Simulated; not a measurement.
What LDA and r²SCAN cost for Co35

The system is a supercell of composition Co35. A run at the r²SCAN level (35 atoms, 2×2×2 k mesh) took 4.0 min, on one NVIDIA H100 GPU and 2 threads of an AMD EPYC 7R13 (Zen 3). Every run below took under five minutes.

Cell: 35 atoms, edges of 7.477, 7.477 and 8.065 Å, angles of 90°, 90° and 120°, 11.16 Å³ per atom. Single points with forces, run with an electronic-structure code. Settings: a 2×2×2 k mesh; spin-polarised. Each one ran with one NVIDIA H100 GPU and 2 threads of an AMD EPYC 7R13 (Zen 3).

Method  Basis                         Gap (eV)  Largest force (eV/Å)  Net moment (μB)  Wall time
LDA     PAW (an earlier set), 420 eV  none      0.193                 54.16            42 s
PBEsol  PAW (an earlier set), 420 eV  none      0.093                 56.82            51 s
r²SCAN  PAW (an earlier set), 500 eV  none      0.235                 60.13            4.0 min

No ratio to LDA is drawn for r²SCAN, since the runs differ in settings.

Times are wall-clock times, each measured once on a shared host, where other jobs can slow it. Other jobs may have used the GPU too. The program was a development build of December 2026, and later builds may differ in speed. With spin, its times can include a search for a lower state. The 2×2×2 mesh is coarse, and a denser one would cost more. Some runs may not have reached the lowest state. Results belong to these settings; their convergence is not shown here.
